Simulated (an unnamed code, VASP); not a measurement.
# The cost of calculations on PH4Br

The system is a crystal of composition PH4Br. A relaxation of cell and atoms at the r²SCAN+rVV10 level (6 atoms, 6×6×6 k mesh) finished in 9.9 min in VASP, with 1 MPI rank on an Intel Xeon.

Starting cell: 6 atoms, space group F-43m, edges of 4.363 Å, angles of 60°, 9.78 Å³ per atom. Relaxation of cell and atoms, computed with VASP 6.6.1. Settings: plane waves to 550 eV with PAW (Br, H, P); a 6×6×6 k mesh; no spin polarisation. r²SCAN+rVV10 took 9.9 min with 1 MPI rank on an Intel Xeon. Result: relaxed volume 10.41 Å³/atom, no gap.

The time of r²SCAN+rVV10 includes a first relaxation with PBE, which took 40 s.

Starting cell: 6 atoms, space group F-43m, edges of 4.813 Å, angles of 60°, 13.14 Å³ per atom. Relaxation of cell and atoms, run with the unnamed code. Further output: fields on a grid. Settings: plane waves to 420 eV with PAW; a 6×6×6 k mesh; no spin polarisation; PBEsol. Result: relaxed volume 9.78 Å³/atom, no gap.

Each step of the r²SCAN+rVV10 run was launched with `mpirun -np 1 vasp_std > vasp.out`.

Times are wall-clock times, each measured once on a host shared with other jobs, which makes it rough. The unnamed code was a development build of December 2026. The results hold for the settings shown, and need not be converged.
